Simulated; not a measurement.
# C2H4AgCl at 3 levels of theory: results, times and hardware

C2H4AgCl has 8 atoms, and is taken here with a charge of −1 and with spin multiplicity 2. A run at the PBE0-D4/def2-TZVPD level (196 basis functions) took 2.0 s, on 4 threads of an AMD EPYC 9R45 (Zen 5), building on an earlier run. Every run below took under ten seconds.

Neighbour distances: Ag–Cl 2.28 Å, Ag–C 2.24 Å, C–C 1.38 Å, C–H 1.10 Å. Single points, computed with an electronic-structure code. Settings: def2-TZVPD (196 functions); unrestricted; no search from other starts; core potential; started from an earlier run. Each one ran with 4 threads of an AMD EPYC 9R45 (Zen 5).

| Method | Energy (hartree) | Wall time |
| --- | --- | --- |
| PBE-D4 | −685.62342 | 1.5 s |
| r²SCAN-D4 | −685.87543 | 2.8 s |
| PBE0-D4 | −685.64841 | 2.0 s |

No ratio to PBE-D4 is drawn for r²SCAN-D4 or PBE0-D4, because of a start from an earlier run. The highest filled level lies above zero in at least one run, where the extra charge is then held only by the finite basis.

The PBE0-D4 run was launched with `dft run in.yaml --threads 4 --pin off --events-out ev --progress --plain --max-ram 3916MiB`.

Each time is the wall time of a single run on a host shared with other jobs, which makes it rough. The times of the program are those of a development build of December 2026. The results hold for the settings shown, and need not be converged.
